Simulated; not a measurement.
# Timings for CdIn2S4: PBE, G₀W₀@PBE and more

The system is a crystal of composition CdIn2S4. A run at the G₀W₀@PBE level (14 atoms, 2×2×2 k mesh) took 2.4 min, on 8 threads of an Arm Neoverse V2. Every run below took under ten minutes.

Cell: 14 atoms, space group Fd-3m, edges of 7.720 Å, angles of 60°, 23.24 Å³ per atom. Single points, run with an electronic-structure code. Settings: no spin polarisation. Hardware for each run: 8 threads of an Arm Neoverse V2.

| Method | Basis | k mesh | Gap (eV) | Pressure (GPa) | Largest force (eV/Å) | Wall time | Notes |
| --- | --- | --- | --- | --- | --- | --- | --- |
| PBE | PAW, 420 eV | 4×4×4 | 1.20 | 1.9 | 0.055 | 8.4 s | also forces, stress and bands on a path |
| r²SCAN | PAW, 500 eV | 4×4×4 | 1.77 | 0.0 | 0.000 | 6.5 s | also forces, stress and bands on a path |
| HSE06 | PAW, 420 eV | 2×2×2 | 2.28 | −0.1 | 0.141 | 57 s | also forces, stress, bands on a path and fields on a grid |
| PBE0 | PAW, 420 eV | 2×2×2 | 2.97 | −0.3 | 0.143 | 64 s | also forces, stress, bands on a path and fields on a grid |
| G₀W₀@PBE | PAW, 420 eV | 2×2×2 | 1.95 | – | – | 2.4 min | 971 empty bands; screening to 120 eV; contour deformation |

No ratio to PBE is drawn for the higher levels, since the runs differ in settings. The 1.95 eV of G₀W₀@PBE is a quasiparticle gap; its starting point has 1.23 eV.

Another cell: 14 atoms, space group Fd-3m, edges of 7.672 Å, angles of 60°, 22.81 Å³ per atom. Single points with forces, bands on a path and populations, computed with an electronic-structure code. Settings: a 4×4×4 k mesh; no spin polarisation. Hardware for each run: one NVIDIA GB300 GPU and 8 threads of an Arm Neoverse V2.

| Method | Basis | Gap (eV) | Largest force (eV/Å) | Wall time | Notes |
| --- | --- | --- | --- | --- | --- |
| PBEsol | PAW, 420 eV | 1.18 | 0.001 | 4.4 s | also stress |
| r²SCAN | PAW, 500 eV | 1.89 | 0.001 | 6.7 s |  |
| HSE06 | PAW, 420 eV | 2.34 | 0.118 | 9.0 min |  |

No ratio to PBEsol is drawn for r²SCAN or HSE06, since the runs differ in settings. From PBEsol to HSE06 the gap goes from 1.18 to 2.34 eV.

Starting cell: 14 atoms, space group Fd-3m, edges of 7.790 Å, angles of 60°, 23.88 Å³ per atom. Relaxations of cell and atoms, computed with an electronic-structure code. Settings: a 4×4×4 k mesh; no spin polarisation. Each run used 8 threads of an Arm Neoverse V2.

| Method | Basis | Relaxed volume (Å³/atom) | Gap (eV) | Wall time |
| --- | --- | --- | --- | --- |
| PBEsol | PAW, 420 eV | 22.80 | 1.19 | 11 s |
| r²SCAN | PAW, 500 eV | 23.24 | 1.77 | 22 s |

No ratio is drawn from the two times, since the runs differ in settings.

The G₀W₀@PBE run was launched with `dft run input.yaml --threads 8 --pin off --max-ram 20275MiB --backend cpu --events-out ev --progress --plain --runs-dir out`.

Times are wall-clock times, each measured once on a host shared with other jobs, which makes it rough. Other jobs may have used the GPU too. The program was a development build of December 2026, and later builds may differ in speed. Gaps are read on the k mesh, which can miss the band edges. The results hold for the settings shown, and need not be converged.
